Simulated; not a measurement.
C2H10Al2: results and run times by method

C2H10Al2 has 14 atoms, and is taken here as neutral and with spin multiplicity 1. A run at the CCSD(T)/def2-TZVP level (196 basis functions) needed 49 s, on 4 threads of an Intel Xeon at 2.5 GHz, building on an earlier run. Every run below took under a minute.

Neighbour distances: Al–Al 2.60 Å, Al–C 2.15 Å, Al–H 1.60 Å, C–H 1.11 to 1.12 Å. Single points, run with an electronic-structure code. Settings: no search from other starts. Each run used 4 threads of an Intel Xeon at 2.5 GHz.

Method        Basis                      Energy (hartree)  Correlation energy (hartree)  HOMO–LUMO gap (eV)  Wall time  Notes
LDA           def2-TZVP (196 functions)  −564.19232        –                             5.78                2.3 s      started from an earlier run
PBE-D4        def2-TZVP (196 functions)  −566.72198        –                             5.98                3.4 s      started from an earlier run
r²SCAN-D4     def2-TZVP (196 functions)  −567.01595        –                             6.76                6.0 s      started from an earlier run
HF            STO-3G (38 functions)      −558.62142        –                             19.14               0.51 s
CAM-B3LYP-D4  def2-TZVP (196 functions)  −567.08402        –                             10.29               5.5 s      started from an earlier run
ωB97M-V       def2-TZVP (196 functions)  −567.01488        –                             11.68               13 s       started from an earlier run
ωB97X-V       def2-TZVP (196 functions)  −567.02086        –                             12.28               12 s       started from an earlier run
B2PLYP        def2-TZVP (196 functions)  −566.78581        –                             –                   8.5 s      12 frozen orbitals; started from an earlier run
RPA@PBE       def2-TZVP (196 functions)  −566.35692        −0.99131                      –                   9.0 s      12 frozen orbitals; started from an earlier run
CCSD(T)       def2-TZVP (196 functions)  −566.03769        −0.62211                      –                   49 s       12 frozen orbitals; started from an earlier run

No ratio to PBE-D4/def2-TZVP is drawn for the higher levels, because of a start from an earlier run.

The CCSD(T)/def2-TZVP run was launched with:
    dft run in.yaml --threads 4 --pin off --events-out ev --progress --plain --max-ram 3916MiB

Times are wall-clock times, each measured once on a host shared with other jobs, which makes it rough. The times of the program are those of a development build of December 2026. Results belong to these settings; their convergence is not shown here.
